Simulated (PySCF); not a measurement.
# How long does PBE0 take for C3H5O4S?

C3H5O4S (SMILES CC(=O)OCS(=O)[O-]) has 13 atoms, and is taken here with a charge of −1 and with spin multiplicity 1. An NMR calculation at the PBE0/pcSseg-1 level (168 basis functions) finished in 22 s in PySCF, on 1 thread of an Arm Neoverse V1. Every run below took under a minute.

Neighbour distances include: S–O 1.48 Å, C–S 1.99 Å, C–O 1.22 to 1.41 Å, C–C 1.52 Å. NMR calculations, computed with PySCF 2.14.0 (with in-house routines). Settings: density fitting. Hardware for each run: 1 thread of an Arm Neoverse V1.
- B97-D (3-21G, 86 functions): 8.2 s; mean C shielding 124.6 ppm, mean H shielding 30.76 ppm, HOMO–LUMO gap 2.18 eV
- PBE0 (pcSseg-1, 168 functions; also field gradients and a triplet excitation): 22 s; mean C shielding 89.3 ppm, mean H shielding 29.16 ppm, HOMO–LUMO gap 4.42 eV

No ratio is drawn from the two times, since the runs differ in settings.

Times are wall-clock times, each measured once on a host shared with other jobs, which makes it rough. The results hold for the settings shown, and need not be converged.
